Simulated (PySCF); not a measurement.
# CHNRa at 2 levels of theory: results, times and hardware

CHNRa has 4 atoms, and is taken here with a charge of +2 and with spin multiplicity 1. A run at the ωB97X level (73 basis functions) took 1.4 s in PySCF, on 2 threads of an Arm Neoverse V2, building on an earlier run. Every run below took under ten seconds.

Neighbour distances: Ra–N 2.77 Å, C–N 1.15 Å, C–H 1.09 Å. Single points with forces, computed with PySCF 2.14.0. Settings: Ra CRENBL with ECP78, N def2-SVP, C def2-SVP, H def2-SVP (73 functions); density fitting; started from an earlier run. Each run used 2 threads of an Arm Neoverse V2.
- M06-L: 1.8 s; energy −116.90735 hartree, HOMO–LUMO gap 8.16 eV
- ωB97X: 1.4 s; energy −116.90220 hartree, HOMO–LUMO gap 13.59 eV

No ratio is drawn from the two times, because of a start from an earlier run.

The ωB97X run was launched with `OMP_NUM_THREADS=2 python run.py`.

Each time is the wall time of a single run on a shared host, where other jobs can slow it. Results belong to these settings; their convergence is not shown here.
